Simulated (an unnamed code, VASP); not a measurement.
# What PBE and HSE06 cost for Al2BiP

The system is a crystal of composition Al2BiP. A run at the HSE06 level (8 atoms, 4×4×2 k mesh) needed 47 s in the unnamed code, on one NVIDIA H100 GPU and 2 threads of an AMD EPYC 7R13 (Zen 3).

Cell: 8 atoms, space group P-4m2, edges of 4.177, 4.177 and 11.796 Å, angles of 90°, 25.73 Å³ per atom. Single points with forces, stress and bands on a path, run with the unnamed code. Settings: no spin polarisation.

| Method | Basis | k mesh | Gap (eV) | Pressure (GPa) | Largest force (eV/Å) | Wall time | Hardware | Notes |
| --- | --- | --- | --- | --- | --- | --- | --- | --- |
| PBE | PAW, 420 eV | 6×6×2 | 0.43 | 1.4 | 0.097 | 14 s | 2 threads, AMD EPYC 7R13 (Zen 3) |  |
| r²SCAN | PAW, 500 eV | 6×6×2 | 0.76 | 0.0 | 0.001 | 11 s | 2 threads, AMD EPYC 7R13 (Zen 3) | also fields on a grid |
| HSE06 | PAW, 420 eV | 4×4×2 | 1.04 | −0.2 | 0.044 | 47 s | 1 × NVIDIA H100 + 2 threads, AMD EPYC 7R13 (Zen 3) |  |
| PBE0 | PAW, 420 eV | 4×4×2 | 1.68 | −0.3 | 0.048 | 35 s | 1 × NVIDIA H100 + 2 threads, AMD EPYC 7R13 (Zen 3) |  |

No ratio to PBE is drawn for r²SCAN, HSE06 or PBE0, since the runs differ in hardware or settings.

Starting cell: 4 atoms, space group P-4m2, edges of 4.197, 4.197 and 5.980 Å, angles of 90°, 26.33 Å³ per atom. Relaxation of cell and atoms, run with VASP 6.6.1. Settings: plane waves to 550 eV with PAW (Al, Bi_d, P); a 6×6×4 k mesh; no spin polarisation. r²SCAN result: relaxed volume 25.64 Å³/atom, gap 0.37 eV.

Each step of the r²SCAN (VASP) run was launched with `mpirun -np 1 vasp_std > vasp.out`.

Times are wall-clock times, each measured once on a shared host, where other jobs can slow it. Other jobs may have used the GPU too. The times of the unnamed code are those of a development build of December 2026. Gaps are read on the k mesh, which can miss the band edges. The results hold for the settings shown, and need not be converged.
